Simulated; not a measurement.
# TiGeS3 at 2 levels of theory: results, times and hardware

The system is a crystal of composition TiGeS3. A run at the r²SCAN level (20 atoms, 3×8×2 k mesh) took 2.8 min, on 1 thread of an Arm Neoverse V2.

Cell: 20 atoms, space group Pnma, edges of 9.114, 3.479 and 13.698 Å, angles of 90°, 21.72 Å³ per atom. Single points with forces and stress, run with an electronic-structure code. Settings: no spin polarisation.
- PBE (plane waves to 420 eV with PAW; 2×6×2 mesh): 52 s on 1 thread of an Arm Neoverse V1; gap 0.37 eV, pressure 1.2 GPa, largest force 0.230 eV/Å
- r²SCAN (plane waves to 500 eV with PAW; 3×8×2 mesh; also populations and field gradients): 2.8 min on 1 thread of an Arm Neoverse V2; gap 0.45 eV, pressure 0.0 GPa, largest force 0.017 eV/Å

No cost ratio is given, since the runs differ in hardware and settings.

The r²SCAN run was launched with `dft run input.yaml --threads 1 --pin off --max-ram 2560MiB --backend cpu --events-out ev --progress --plain --runs-dir out`.

Each time is the wall time of a single run on a host shared with other jobs, which makes it rough. The program was a development build of December 2026, and later builds may differ in speed. Gaps are read on the k mesh, which can miss the band edges. Results belong to these settings; their convergence is not shown here.
